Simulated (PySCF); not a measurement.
C3H6Se: results and run times by method

C3H6Se (SMILES CCC=[Se]) has 10 atoms, and is taken here as neutral and with spin multiplicity 1. An NMR calculation at the PBE0/pcSseg-1 level (122 basis functions) finished in 9.8 s in PySCF, on 1 thread of an Arm Neoverse V1. Every run below took under ten seconds.

Neighbour distances: C–Se 1.75 Å, C–C 1.48 to 1.53 Å, C–H 1.09 to 1.10 Å. NMR calculations with field gradients and a triplet excitation, computed with PySCF 2.14.0 (with in-house routines). Settings: density fitting. Hardware for each run: 1 thread of an Arm Neoverse V1.

Method  Basis                     Mean C shielding (ppm)  Mean H shielding (ppm)  HOMO–LUMO gap (eV)  Wall time  Notes
BP86    6-31G (66 functions)      79.7                    28.57                   2.01                5.7 s      continuum solvent, methanol
PBE0    pcSseg-1 (122 functions)  63.3                    27.76                   3.79                9.8 s

No ratio is drawn from the two times, since the runs differ in settings.

Times are wall-clock times, each measured once on a host shared with other jobs, which makes it rough. The results hold for the settings shown, and need not be converged.
